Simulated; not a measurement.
# The cost of calculations on SrGeN2

The system is a crystal of composition SrGeN2. A run at the G₀W₀@PBE level (4 atoms, 6×6×6 k mesh) needed 21 min, on 2 threads of an Intel Xeon 6975P-C (Granite Rapids).

Cell: 4 atoms, space group R-3m, edges of 5.930 Å, angles of 31.4°, 12.53 Å³ per atom. Single points, run with an electronic-structure code. Settings: plane waves to 420 eV with PAW; no spin polarisation.
- PBEsol (6×6×6 mesh; also forces and stress): 0.80 s on 4 threads of an Arm Neoverse V1; gap 0.85 eV, pressure −1.3 GPa, largest force 0.132 eV/Å
- HSE06 (4×4×4 mesh; also forces and stress): 9.3 s on 4 threads of an Arm Neoverse V1; gap 2.05 eV, pressure −2.6 GPa, largest force 0.098 eV/Å
- G₀W₀@HSE06 (6×6×6 mesh; 188 empty bands; screening to 140 eV; contour deformation): 8.2 min on 2 threads of an Intel Xeon 6975P-C (Granite Rapids); gap 2.13 eV
- G₀W₀@LDA (6×6×6 mesh; 188 empty bands; screening to 140 eV; contour deformation): 5.5 min on 2 threads of an Intel Xeon 6975P-C (Granite Rapids); gap 1.60 eV
- G₀W₀@PBE (6×6×6 mesh; 346 empty bands; screening to 210 eV; contour deformation): 21 min on 2 threads of an Intel Xeon 6975P-C (Granite Rapids); gap 1.60 eV

No ratio to PBEsol is drawn for the higher levels, since the runs differ in hardware or settings. The 2.13 eV of G₀W₀@HSE06 is a quasiparticle gap; its starting point has 2.06 eV.

The G₀W₀@PBE run was launched with `dft run input.yaml --threads 2 --pin off --max-ram 3686MiB --backend cpu --events-out ev --progress --plain --runs-dir out`.

Times are wall-clock times, each measured once on a host shared with other jobs, which makes it rough. The program was a development build of December 2026, and later builds may differ in speed. Gaps are read on the k mesh, which can miss the band edges. Results belong to these settings; their convergence is not shown here.
